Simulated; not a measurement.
# The cost of calculations on In3As3

In3As3 has 6 atoms, and is taken here with a charge of −1 and with spin multiplicity 2. A run at the B3LYP-D3(BJ)/def2-SVPD level (210 basis functions) needed 61 s, on 4 threads of an Arm Neoverse V2. Every run below took under five minutes.

Neighbour distances: In–In 3.14 Å, In–As 2.74 to 3.04 Å, As–As 2.46 to 2.51 Å. Single points, run with an electronic-structure code. Settings: unrestricted; core potential. Each run used 4 threads of an Arm Neoverse V2.
- PBE-D4 (def2-SVP, 174 functions; no search from other starts; started from an earlier run): 7.0 s; energy −7276.49341 hartree
- HF (def2-SVP, 174 functions; no search from other starts; started from an earlier run): 12 s; energy −7269.57378 hartree
- B3LYP-D3(BJ) (def2-SVPD, 210 functions): 61 s; energy −7277.80089 hartree
- PBE0-D4 (def2-SVP, 174 functions; no search from other starts): 17 s; energy −7276.66330 hartree

No ratio to PBE-D4/def2-SVP is drawn for B3LYP-D3(BJ)/def2-SVPD or PBE0-D4/def2-SVP, since the runs differ in settings. The highest filled level lies above zero in at least one run, where the extra charge is then held only by the finite basis.

The B3LYP-D3(BJ)/def2-SVPD run was launched with `dft run in.yaml --threads 4 --pin off --events-out ev --progress --plain --max-ram 4787MiB`.

Each time is the wall time of a single run on a host shared with other jobs, which makes it rough. The times of the program are those of a development build of December 2026. Unless noted, its times include a search for a lower state from other starts. The results hold for the settings shown, and need not be converged.
